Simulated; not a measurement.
# What PBE and full CI cost for HfH2

HfH2 has 3 atoms, and is taken here with a charge of +1 and with spin multiplicity 2. A run at the full CI/def2-TZVP level (52 basis functions) needed 28 s, on one NVIDIA H100 GPU and 2 threads of an AMD EPYC 7R13 (Zen 3).

Neighbour distances: Hf–H 1.91 Å. Single points, run with an electronic-structure code. Settings: core potential.

| Method | Basis | Energy (hartree) | Correlation energy (hartree) | Wall time | Hardware | Notes |
| --- | --- | --- | --- | --- | --- | --- |
| PBE | def2-TZVPP (84 functions) | −48.75806 | – | 48 s | 1 thread, Arm Neoverse N1 | unrestricted |
| revPBE | def2-TZVPP (84 functions) | −48.80490 | – | 45 s | 1 thread, Arm Neoverse N1 | unrestricted |
| B97M-V | def2-TZVPP (84 functions) | −48.76404 | – | 2.2 min | 1 thread, Arm Neoverse N1 | unrestricted |
| r²SCAN | def2-TZVPP (84 functions) | −48.76606 | – | 2.1 min | 1 thread, Arm Neoverse N1 | unrestricted; also forces |
| HF | def2-TZVPP (84 functions) | −48.25922 | – | 5.5 s | 1 thread, Arm Neoverse N1 | unrestricted |
| B3LYP | def2-TZVPP (84 functions) | −48.77572 | – | 42 s | 1 thread, Arm Neoverse N1 | unrestricted |
| PBE0 | def2-TZVPP (84 functions) | −48.73392 | – | 16 s | 1 thread, Arm Neoverse N1 | unrestricted; also forces |
| ωB97M-V | def2-TZVPP (84 functions) | −48.67001 | – | 75 s | 1 thread, Arm Neoverse N1 | unrestricted; also forces |
| B2PLYP | def2-TZVPP (84 functions) | −48.58823 | – | 30 s | 1 thread, Arm Neoverse N1 | 4 frozen orbitals; unrestricted |
| RPA@PBE | def2-TZVPP (84 functions) | −48.42369 | −0.19963 | 42 s | 1 thread, Arm Neoverse N1 | 4 frozen orbitals; unrestricted |
| SC-NEVPT2(3,5) | def2-mTZVP (42 functions) | −48.26865 | – | 21 s | 1 thread, Arm Neoverse N1 | frozen core; restricted open-shell |
| CCSD(T) | def2-TZVPP (84 functions) | −48.34176 | −0.08255 | 63 s | 1 × NVIDIA H100 + 2 threads, AMD EPYC 7R13 (Zen 3) | 4 frozen orbitals; unrestricted |
| CCSDT(Q) | def2-TZVPP (84 functions) | −48.34218 | −0.08296 | 4.6 min | 1 thread, Arm Neoverse N1 | 4 frozen orbitals; unrestricted |
| full CI | def2-TZVP (52 functions) | −48.32778 | – | 28 s | 1 × NVIDIA H100 + 2 threads, AMD EPYC 7R13 (Zen 3) | 4 frozen orbitals; restricted open-shell |

No ratio to PBE/def2-TZVPP is drawn for the higher levels, because of different hardware or settings or searches for a lower state. ⟨S²⟩ of the unrestricted determinant reaches 1.09, against 0.75 for a pure spin state. CCSDT(Q)/def2-TZVPP lies 0.42 millihartree below CCSD(T)/def2-TZVPP. The T1 diagnostic reaches 0.071, so coupled cluster is less dependable here than usual.

The full CI/def2-TZVP run was launched with `dft run in.yaml --threads 2 --pin off --events-out ev --progress --plain --max-ram 24576MiB --backend cuda --devices 0, --max-vram 18GiB`.

Each time is the wall time of a single run on a shared host, where other jobs can slow it. Other jobs may have used the GPU too. The program was a development build of December 2026, and later builds may differ in speed. Unless noted, its times include a search for a lower state from other starts. The results hold for the settings shown, and need not be converged.
